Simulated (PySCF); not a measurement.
# C7H11ClN2: results and run times by method

C7H11ClN2 (SMILES CCCc1cc(Cl)n(C)n1) has 21 atoms, and is taken here as neutral and with spin multiplicity 1. An NMR calculation at the PBE0/pcSseg-1 level (232 basis functions) finished in 47 s in PySCF, on 1 thread of an Arm Neoverse V1.

Neighbour distances include: C–Cl 1.71 Å, N–N 1.34 Å, C–N 1.33 to 1.44 Å, C–C 1.38 to 1.53 Å. NMR calculations, run with PySCF 2.14.0 (with in-house routines). Settings: pcSseg-1 (232 functions); density fitting. Hardware for each run: 1 thread of an Arm Neoverse V1.

| Method | Mean C shielding (ppm) | Mean H shielding (ppm) | HOMO–LUMO gap (eV) | Wall time | Notes |
| --- | --- | --- | --- | --- | --- |
| PBE0 | 111.6 | 28.72 | 7.31 | 47 s | continuum solvent, methanol |
| WP04 | 97.2 | 29.10 | 6.20 | 45 s | continuum solvent, chloroform |
| ωB97X-D | 111.1 | 28.87 | 10.88 | 61 s | continuum solvent, chloroform |

No ratio to PBE0 is drawn for WP04 or ωB97X-D, since the runs differ in settings.

Each time is the wall time of a single run on a host shared with other jobs, which makes it rough. Results belong to these settings; their convergence is not shown here.
